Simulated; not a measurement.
# The cost of calculations on CH4ClGeO

CH4ClGeO has 8 atoms, and is taken here with a charge of −1 and with spin multiplicity 1. A run at the CCSD(T)/def2-SVP level (98 basis functions) took 11 s, on 1 thread of an Arm Neoverse V2. Every run below took under a minute.

Neighbour distances include: Ge–Cl 2.38 Å, Ge–O 1.87 Å, Ge–C 2.02 Å, O–H 0.96 Å. Single points, computed with an electronic-structure code. Settings: def2-SVP (98 functions). Each one ran with 1 thread of an Arm Neoverse V2.

| Method | Energy (hartree) | Correlation energy (hartree) | Wall time | Notes |
| --- | --- | --- | --- | --- |
| BLYP | −2652.55872 | – | 2.1 s |  |
| PBE | −2651.91201 | – | 1.9 s |  |
| r²SCAN | −2652.46017 | – | 4.8 s |  |
| HF | −2649.51445 | – | 1.1 s |  |
| B3LYP | −2652.61564 | – | 2.8 s |  |
| PBE0-D4 | −2652.01888 | – | 2.9 s |  |
| ωB97M-V | −2652.36927 | – | 13 s |  |
| B2PLYP | −2651.91081 | – | 4.5 s | 16 frozen orbitals |
| MP2 | −2650.20812 | −0.69367 | 1.5 s | 16 frozen orbitals |
| RPA@PBE | −2650.54122 | −1.07421 | 3.9 s | 16 frozen orbitals |
| CCSD(T) | −2650.25742 | −0.74297 | 11 s | 16 frozen orbitals |

At the same numerical settings on the same kind of machine, B2PLYP took about 2.3 times as long as PBE, MP2 about 0.79 times and RPA@PBE about 2.0 times. A ratio under one can come from fewer iterations or a quieter host. No ratio to PBE is drawn for CCSD(T), since the runs differ in settings. MP2 gives 93 % of the correlation energy of CCSD(T).

The CCSD(T) run was launched with `dft run in.yaml --threads 1 --pin off --max-ram 3480MiB --events-out events.jsonl --progress --plain --runs-dir runs`.

Each time is the wall time of a single run on a host shared with other jobs, which makes it rough. The times of the program are those of a development build of December 2026. Unless noted, its times include a search for a lower state from other starts. The results hold for the settings shown, and need not be converged.
